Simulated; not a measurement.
# How long does CCSD(T) take for C3HBr2NO?

C3HBr2NO (SMILES Brc1ncoc1Br) has 8 atoms, and is taken here as neutral and with spin multiplicity 1. A run at the CCSD(T)/def2-SVP level (139 basis functions) finished in 1.9 min, on 2 threads of an Arm Neoverse N1. Every run below took under five minutes.

Neighbour distances include: C–Br 1.85 to 1.87 Å, C–O 1.36 Å, C–N 1.29 to 1.38 Å, C–C 1.37 Å. Single points, computed with an electronic-structure code. Each run used 2 threads of an Arm Neoverse N1.

| Method | Basis | Energy (hartree) | Correlation energy (hartree) | Wall time | Notes |
| --- | --- | --- | --- | --- | --- |
| MP2 | def2-TZVPP (265 functions) | −5389.81964 | −1.44461 | 27 s | 23 frozen orbitals |
| CCSD(T) | def2-SVP (139 functions) | −5388.69846 | −1.24034 | 1.9 min | 23 frozen orbitals |

No ratio is drawn from the two times, since the runs differ in settings.

Another geometry was used too. Neighbour distances include: C–Br 1.85 Å, C–O 1.34 to 1.35 Å, C–N 1.29 to 1.36 Å, C–C 1.37 Å. Single point, computed with an electronic-structure code. Settings: def2-SVP (139 functions); no search from other starts. r²SCAN-D4 took 6.0 s on 2 threads of an Arm Neoverse N1. Result: energy −5392.22551 hartree, HOMO–LUMO gap 4.64 eV.

The CCSD(T)/def2-SVP run was launched with `dft run input.yaml --threads 2 --pin off --max-ram 5220MiB --events-out events.jsonl --progress --plain --runs-dir runs`.

Each time is the wall time of a single run on a shared host, where other jobs can slow it. The program was a development build of December 2026, and later builds may differ in speed. Unless noted, its times include a search for a lower state from other starts. The results hold for the settings shown, and need not be converged.
